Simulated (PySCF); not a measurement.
# What PBE and PBE0 cost for Ga6P6

Ga6P6 has 12 atoms, and is taken here as neutral and with spin multiplicity 1. An NMR calculation at the PBE0/pcSseg-1 level (390 basis functions) needed 9.5 min in PySCF, on 1 thread of an Arm Neoverse V2. Every run below took under ten minutes.

Neighbour distances: Ga–Ga 2.65 to 2.95 Å, Ga–P 2.25 to 2.53 Å. NMR calculations, run with PySCF 2.14.0 (with in-house routines). Settings: density fitting. Hardware for each run: 1 thread of an Arm Neoverse V2.
- PBE (pcSseg-0, 228 functions; continuum solvent, acetonitrile): 72 s; HOMO–LUMO gap 0.15 eV
- PBE0 (pcSseg-1, 390 functions; also field gradients, a triplet excitation and fields on a grid): 9.5 min; HOMO–LUMO gap 1.28 eV

No ratio is drawn from the two times, since the runs differ in settings.

Times are wall-clock times, each measured once on a shared host, where other jobs can slow it. Results belong to these settings; their convergence is not shown here.
